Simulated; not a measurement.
Timings for C3H3FS: BLYP, CCSD(T) and more

C3H3FS (SMILES FC=C1CS1) has 8 atoms, and is taken here as neutral and with spin multiplicity 1. A run at the CCSD(T)/def2-TZVPP level (208 basis functions) took 2.2 min, on 2 threads of an Arm Neoverse V1. Every run below took under five minutes.

Neighbour distances: C–S 1.72 to 1.83 Å, C–F 1.34 Å, C–C 1.31 to 1.45 Å, C–H 1.08 to 1.09 Å. Single points, computed with an electronic-structure code. Each run used 2 threads of an Arm Neoverse V1.

Method     Basis                       Energy (hartree)  Correlation energy (hartree)  HOMO–LUMO gap (eV)  Dipole (D)  Wall time  Notes
BLYP-D4    def2-TZVPP (208 functions)  −614.15112        –                             3.91                –           2.5 s
revPBE-D4  def2-TZVPP (208 functions)  −614.08035        –                             3.96                –           2.6 s
B97M-V     def2-TZVPP (208 functions)  −614.05993        –                             4.48                –           11 s
r²SCAN-D4  def2-TZVPP (208 functions)  −614.05672        –                             4.37                0.66        6.5 s      also forces
HSE06-D4   def2-TZVPP (208 functions)  −613.80621        –                             5.34                –           3.8 s
PBE0-D4    def2-TZVPP (208 functions)  −613.82431        –                             6.12                –           3.6 s
ωB97X-V    def2-TZVPP (208 functions)  −614.06108        –                             10.64               –           9.0 s
PBE-QIDH   def2-TZVPP (208 functions)  −613.69652        –                             –                   –           7.0 s      9 frozen orbitals
MP2        def2-QZVPP (388 functions)  −613.32887        −0.96609                      –                   –           35 s       9 frozen orbitals
RPA@PBE    def2-TZVPP (208 functions)  −613.70348        −1.41764                      –                   –           7.0 s      9 frozen orbitals
CCSD(T)    def2-TZVPP (208 functions)  −613.30866        −0.96629                      –                   –           2.2 min    9 frozen orbitals

At the same numerical settings on the same kind of machine, PBE-QIDH/def2-TZVPP took about 2.8 times as long as BLYP-D4/def2-TZVPP, RPA@PBE/def2-TZVPP about 2.9 times and CCSD(T)/def2-TZVPP about 52 times. No ratio to BLYP-D4/def2-TZVPP is drawn for r²SCAN-D4/def2-TZVPP or MP2/def2-QZVPP, since the runs differ in settings.

The CCSD(T)/def2-TZVPP run was launched with:
    dft run in.yaml --threads 2 --pin off --events-out ev --progress --plain --max-ram 4352MiB

Times are wall-clock times, each measured once on a shared host, where other jobs can slow it. The times of the program are those of a development build of December 2026. Unless noted, its times include a search for a lower state from other starts. Results belong to these settings; their convergence is not shown here.
